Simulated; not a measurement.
# The cost of calculations on PH5

PH5 (SMILES P.[H][H]) has 6 atoms, and is taken here as neutral and with spin multiplicity 1. A run at the CCSD(T)/def2-TZVPPD level (133 basis functions) needed 2.6 s, on 2 threads of an Intel Xeon 6975P-C (Granite Rapids).

Neighbour distances: P–H 1.42 Å, H–H 0.75 Å. No bond of normal length joins H2 and PH3, which come within 3.18 Å. Single points, run with an electronic-structure code. Each one ran with 2 threads of an Intel Xeon 6975P-C (Granite Rapids).

| Method | Basis | Energy (hartree) | Correlation energy (hartree) | Wall time | Notes |
| --- | --- | --- | --- | --- | --- |
| PBE-D4 | def2-TZVPPD (133 functions) | −344.15243 | – | 0.45 s |  |
| revPBE-D4 | def2-TZVPPD (133 functions) | −344.27025 | – | 0.45 s |  |
| B97M-V | def2-TZVPPD (133 functions) | −344.23670 | – | 1.6 s |  |
| r²SCAN-D4 | def2-TZVPPD (133 functions) | −344.29268 | – | 1.0 s |  |
| HF | STO-3G (14 functions) | −339.74999 | – | 0.05 s |  |
| B3LYP-D4 | def2-TZVPPD (133 functions) | −344.36021 | – | 0.60 s |  |
| HSE06-D4 | def2-TZVPPD (133 functions) | −344.17924 | – | 0.65 s |  |
| ωB97M-V | def2-TZVPPD (133 functions) | −344.27782 | – | 1.4 s |  |
| B2PLYP | def2-TZVPPD (133 functions) | −344.19276 | – | 1.4 s | 5 frozen orbitals |
| MP2 | def2-QZVPPD (241 functions) | −343.84401 | −0.21705 | 2.3 s | 5 frozen orbitals |
| CCSD(T) | def2-TZVPPD (133 functions) | −343.86352 | −0.24708 | 2.6 s | 5 frozen orbitals |

At the same numerical settings on the same kind of machine, ωB97M-V/def2-TZVPPD took about 0.90 times as long as B97M-V/def2-TZVPPD, B2PLYP/def2-TZVPPD about 0.90 times and CCSD(T)/def2-TZVPPD about 1.7 times. A ratio under one can come from fewer iterations or a quieter host. No ratio to B97M-V/def2-TZVPPD is drawn for B3LYP-D4/def2-TZVPPD, HSE06-D4/def2-TZVPPD or MP2/def2-QZVPPD, because of different settings or a very short run.

The CCSD(T)/def2-TZVPPD run was launched with `dft run in.yaml --threads 2 --pin off --events-out ev --progress --plain --max-ram 5222MiB`.

Each time is the wall time of a single run on a shared host, where other jobs can slow it. The program was a development build of December 2026, and later builds may differ in speed. Unless noted, its times include a search for a lower state from other starts. The results hold for the settings shown, and need not be converged.
